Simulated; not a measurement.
# How long does HSE06 take for In15GaN16?

The system is a periodic cell of composition In15GaN16. A run at the HSE06 level (64 atoms, 1×1×1 k mesh) finished in 5.3 min, on 7 threads of an Arm Neoverse V2.

Cell: 64 atoms, edges of 9.910 Å, angles of 90°, 15.21 Å³ per atom. Single point with forces, populations and analysis of states, computed with an electronic-structure code. Settings: plane waves to 420 eV with PAW; a 1×1×1 k mesh; no spin polarisation. HSE06 took 5.3 min on 7 threads of an Arm Neoverse V2. Result: gap 0.66 eV, largest force 0.184 eV/Å.

Starting cell: 64 atoms, space group P1, edges of 9.915 Å, angles of 90°, 15.23 Å³ per atom. Relaxation of the atoms and part of the cell, computed with an electronic-structure code. Further output: populations. Settings: plane waves to 420 eV with PAW; a 1×1×1 shifted k mesh; no spin polarisation; symmetry off. PBEsol took 67 s on 7 threads of an Arm Neoverse V2. Result: relaxed volume 15.21 Å³/atom, gap 1.24 eV.

The HSE06 run was launched with `dft run in.yaml --threads 7 --pin off --max-ram 13300MiB --runs-dir r --events-out ev --progress --plain`.

Times are wall-clock times, each measured once on a shared host, where other jobs can slow it. The times of the program are those of a development build of December 2026. Gaps are read on the k mesh, which can miss the band edges. The results hold for the settings shown, and need not be converged.
